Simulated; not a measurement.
The cost of calculations on In12N12H32

In12N12H32 has 56 atoms, and is taken here as neutral and with spin multiplicity 1. A run at the PBE0-D4/def2-SVP level (640 basis functions) finished in 14 s, on one NVIDIA H100 GPU and 4 threads of an AMD EPYC 7R13 (Zen 3), building on an earlier run.

Neighbour distances: In–In 3.42 to 3.53 Å, In–N 2.12 to 2.28 Å, In–H 1.73 to 1.77 Å, N–H 1.03 to 1.04 Å. Single points, run with an electronic-structure code. Settings: def2-SVP (640 functions); no search from other starts; density fitting; core potential; started from an earlier run. Each one ran with one NVIDIA H100 GPU and 4 threads of an AMD EPYC 7R13 (Zen 3).

Method     Energy (hartree)  HOMO–LUMO gap (eV)  Dipole (D)  Wall time  Notes
PBE-D4     −2956.99830       3.46                –           9.5 s
r²SCAN-D4  −2958.26241       3.85                0.47        12 s       also forces
PBE0-D4    −2957.04517       5.39                –           14 s

No ratio to PBE-D4 is drawn for r²SCAN-D4 or PBE0-D4, because of different settings or a start from an earlier run.

The PBE0-D4 run was launched with:
    dft run in.yaml --threads 4 --pin off --events-out ev --progress --plain --max-ram 66560MiB --backend cuda --devices 0, --max-vram 37GiB

Each time is the wall time of a single run on a shared host, where other jobs can slow it. Other jobs may have used the GPU too. The program was a development build of December 2026, and later builds may differ in speed. The results hold for the settings shown, and need not be converged.
